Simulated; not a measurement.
# The cost of calculations on CBFO2

CBFO2 (SMILES F[B-]12O[C+]1O2) has 5 atoms, and is taken here as neutral and with spin multiplicity 1. A run at the r²SCAN-D4/def2-SVP level (70 basis functions) needed 2.7 s, on 1 thread of an Intel Xeon at 2.5 GHz (Skylake/Cascade Lake). Every run below took under ten seconds.

Neighbour distances: C–O 1.34 Å, B–F 1.29 Å, B–O 1.40 Å, B–C 1.78 Å. Single points, computed with an electronic-structure code. Hardware for each run: 1 thread of an Intel Xeon at 2.5 GHz (Skylake/Cascade Lake).

| Method | Basis | Energy (hartree) | Wall time | Notes |
| --- | --- | --- | --- | --- |
| r²SCAN-D4 | def2-SVP (70 functions) | −312.87972 | 2.7 s | no search from other starts |
| HF | STO-3G (25 functions) | −307.54317 | 0.41 s |  |

No ratio is drawn from the two times, since the runs differ in settings.

The r²SCAN-D4/def2-SVP run was launched with `dft run input.yaml --threads 1 --pin off --max-ram 2610MiB --events-out events.jsonl --progress --plain --runs-dir runs`.

Times are wall-clock times, each measured once on a shared host, where other jobs can slow it. The times of the program are those of a development build of December 2026. Unless noted, its times include a search for a lower state from other starts. Results belong to these settings; their convergence is not shown here.
